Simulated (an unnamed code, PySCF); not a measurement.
# C4H6O: results and run times by method

C4H6O (SMILES C=C(C)C=O) has 11 atoms, and is taken here as neutral and with spin multiplicity 1. A run at the CCSD(T)/def2-TZVPP level (239 basis functions) took 1.9 min in the unnamed code, on 4 threads of an Arm Neoverse V1. Every run below took under five minutes.

Neighbour distances: C–O 1.20 Å, C–C 1.33 to 1.49 Å, C–H 1.08 to 1.11 Å. Single points, computed with the unnamed code. Each one ran with 4 threads of an Arm Neoverse V1.

| Method | Basis | Energy (hartree) | Correlation energy (hartree) | HOMO–LUMO gap (eV) | Dipole (D) | Wall time | Notes |
| --- | --- | --- | --- | --- | --- | --- | --- |
| LDA | def2-TZVPP (239 functions) | −229.32173 | – | 3.06 | – | 1.1 s |  |
| BLYP-D4 | def2-TZVPP (239 functions) | −231.25879 | – | 3.23 | – | 1.8 s |  |
| B97M-V | def2-TZVPP (239 functions) | −231.30790 | – | 3.92 | – | 7.5 s |  |
| r²SCAN-D4 | def2-TZVPP (239 functions) | −231.19180 | – | 3.63 | 2.89 | 4.4 s | also forces |
| HSE06-D4 | def2-TZVPP (239 functions) | −231.04229 | – | 5.02 | – | 2.5 s |  |
| PBE0-D4 | def2-TZVPP (239 functions) | −231.05536 | – | 5.82 | – | 2.2 s |  |
| r²SCAN0-D4 | def2-TZVPP (239 functions) | −231.16178 | – | 6.12 | – | 3.9 s |  |
| PBE-QIDH | def2-TZVPP (239 functions) | −231.01200 | – | – | – | 5.0 s | 5 frozen orbitals |
| MP2 | def2-QZVPP (465 functions) | −230.84637 | −0.94037 | – | – | 22 s | 5 frozen orbitals |
| RPA@PBE | def2-TZVPP (239 functions) | −231.26581 | −1.42301 | – | – | 4.5 s | 5 frozen orbitals |
| CCSD(T) | def2-TZVPP (239 functions) | −230.84892 | −0.95334 | – | – | 1.9 min | 5 frozen orbitals |

With matching settings and hardware, PBE-QIDH/def2-TZVPP took about 4.6 times as long as LDA/def2-TZVPP, RPA@PBE/def2-TZVPP about 4.1 times and CCSD(T)/def2-TZVPP about 100 times. No ratio to LDA/def2-TZVPP is drawn for r²SCAN-D4/def2-TZVPP or MP2/def2-QZVPP, since the runs differ in settings.

Another geometry was used too. Neighbour distances: C–O 1.20 Å, C–C 1.34 to 1.50 Å, C–H 1.09 to 1.12 Å. Single points, computed with PySCF 2.14.0 (with in-house routines). Settings: def2-TZVP (191 functions); density fitting. Each run used 1 thread of an Arm Neoverse V2.

| Method | Energy (hartree) | HOMO–LUMO gap (eV) | Dipole (D) |
| --- | --- | --- | --- |
| PBE | −231.02693 | 3.03 | 2.86 |
| r²SCAN | −231.18173 | 3.49 | 2.96 |
| PBE0 | −231.04124 | 5.67 | 2.97 |

The CCSD(T)/def2-TZVPP run was launched with `dft run in.yaml --threads 4 --pin off --events-out ev --progress --plain --max-ram 10444MiB`.

Each time is the wall time of a single run on a host shared with other jobs, which makes it rough. The times of the unnamed code are those of a development build of December 2026. Unless noted, its times include a search for a lower state from other starts. The results hold for the settings shown, and need not be converged.
